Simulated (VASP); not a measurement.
# What PBE and HSE06 cost for CAs

The system is a crystal of composition CAs. A run at the HSE06 level (4 atoms, 4×4×4 k mesh) took 65 min in VASP, with 1 MPI rank on an Intel Xeon.

Cell: 4 atoms, space group Immm, edges of 3.634, 3.909 and 7.455 Å, angles of 80.4°, 75.9° and 117.7°, 21.49 Å³ per atom. Single points with forces and stress, computed with VASP 6.6.1. Settings: no spin polarisation.

| Method | Basis | k mesh | Gap (eV) | Pressure (GPa) | Wall time | Hardware |
| --- | --- | --- | --- | --- | --- | --- |
| PBE | PAW (As, C), 600 eV | 7×7×7 | none | −22.0 | 2.0 min | 1 MPI rank, Intel Xeon Platinum 8481C (Sapphire Rapids) |
| HSE06 | PAW (As, C), 520 eV | 4×4×4 | none | −24.9 | 65 min | 1 MPI rank, Intel Xeon |

No cost ratio is given, since the runs differ in hardware and settings. The time of HSE06 includes a first step with PBE, which took 19 s.

Each step of the HSE06 run was launched with `mpirun -np 1 vasp_std > vasp.out`.

Times are wall-clock times, each measured once on a shared host, where other jobs can slow it. The 4×4×4 mesh is coarse, and a denser one would cost more. Results belong to these settings; their convergence is not shown here.
